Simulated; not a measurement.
# How long does PBE0 take for AlSbH3?

AlSbH3 (SMILES [AlH][SbH2]) has 5 atoms, and is taken here as neutral and with spin multiplicity 2. A geometry optimisation at the PBE0/def2-SVP level (59 basis functions) finished in 40 s, on 1 thread of an Intel Xeon 6975P-C (Granite Rapids). Every run below took under a minute.

Neighbour distances at the start: Al–Sb 2.65 Å, Sb–H 1.75 to 1.76 Å, Al–H 1.61 Å. Geometry optimisations, computed with an electronic-structure code. Settings: def2-SVP (59 functions); unrestricted; core potential.
- PBE-D4: 53 s on 1 thread of an Intel Xeon at 2.7 GHz; energy −484.20235 hartree, dipole 0.43 D
- PBE0: 40 s on 1 thread of an Intel Xeon 6975P-C (Granite Rapids); energy −484.23686 hartree, dipole 0.55 D

No ratio is drawn from the two times, since the runs differ in hardware.

The PBE0 run was launched with `dft run input.yaml --threads 1 --pin off --max-ram 2048MiB --backend cpu --events-out ev --progress --plain --runs-dir out`.

Each time is the wall time of a single run on a host shared with other jobs, which makes it rough. The times of the program are those of a development build of December 2026. Unless noted, its times include a search for a lower state from other starts. The results hold for the settings shown, and need not be converged.
